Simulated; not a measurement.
# BSiH5O: results and run times by method

BSiH5O (SMILES [OH2+]B[SiH2]) has 8 atoms, and is taken here with a charge of +1 and with spin multiplicity 2. A run at the CCSD(T)/def2-SVP level (71 basis functions) took 3.9 s, on 1 thread of an Intel Xeon 6975P-C (Granite Rapids).

Neighbour distances include: B–Si 1.93 Å, B–O 1.49 Å, Si–H 1.48 Å, O–H 0.98 Å. Single points, computed with an electronic-structure code. Settings: unrestricted. Hardware for each run: 1 thread of an Intel Xeon 6975P-C (Granite Rapids).
- MP2 (def2-TZVPP, 174 functions; 7 frozen orbitals): 3.6 s; energy −391.59337 hartree, correlation energy −0.44143 hartree
- CCSD(T) (def2-SVP, 71 functions; 7 frozen orbitals): 3.9 s; energy −391.33078 hartree, correlation energy −0.40368 hartree

No ratio is drawn from the two times, since the runs differ in settings.

Another geometry was used too. Neighbour distances include: B–Si 1.90 Å, B–O 1.49 Å, Si–H 1.45 to 1.47 Å, O–H 0.97 Å. Single point, run with an electronic-structure code. Settings: def2-SVP (71 functions); unrestricted; no search from other starts. r²SCAN-D4 took 1.4 s on 1 thread of an Intel Xeon 6975P-C (Granite Rapids). Result: energy −391.98858 hartree.

The CCSD(T)/def2-SVP run was launched with `dft run input.yaml --threads 1 --pin off --max-ram 2610MiB --events-out events.jsonl --progress --plain --runs-dir runs`.

Times are wall-clock times, each measured once on a host shared with other jobs, which makes it rough. The program was a development build of December 2026, and later builds may differ in speed. Unless noted, its times include a search for a lower state from other starts. The results hold for the settings shown, and need not be converged.
